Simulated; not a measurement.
# What PBE and RPA@PBE cost for In9Sb9

In9Sb9 has 18 atoms, and is taken here as neutral and with spin multiplicity 1. A run at the RPA@PBE/def2-SVP level (468 basis functions) took 19 s, on one NVIDIA H100 GPU and 2 threads of an AMD EPYC 7R13 (Zen 3), building on an earlier run. Every run below took under a minute.

Neighbour distances: In–Sb 2.69 to 2.92 Å, In–In 3.27 Å. Single points, computed with an electronic-structure code. Settings: def2-SVP (468 functions); no search from other starts; core potential; started from an earlier run. Hardware for each run: one NVIDIA H100 GPU and 2 threads of an AMD EPYC 7R13 (Zen 3).
- PBE-D4 (density fitting; also forces): 8.5 s; energy −3874.29240 hartree, HOMO–LUMO gap 0.31 eV, dipole 2.22 D
- r²SCAN-D4 (density fitting): 8.0 s; energy −3875.70527 hartree, HOMO–LUMO gap 0.36 eV
- PBE0-D4 (density fitting): 7.5 s; energy −3874.34473 hartree, HOMO–LUMO gap 1.12 eV
- MP2 (72 frozen orbitals): 15 s; energy −3858.62975 hartree, correlation energy −1.85006 hartree
- RPA@PBE (72 frozen orbitals): 19 s; energy −3859.38993 hartree, correlation energy −2.92895 hartree

No ratio to PBE-D4 is drawn for the higher levels, since the runs differ in settings.

The RPA@PBE run was launched with `dft run in.yaml --threads 2 --pin off --events-out ev --progress --plain --max-ram 32768MiB --backend cuda --devices 0, --max-vram 18GiB`.

Times are wall-clock times, each measured once on a host shared with other jobs, which makes it rough. Other jobs may have used the GPU too. The times of the program are those of a development build of December 2026. The results hold for the settings shown, and need not be converged.
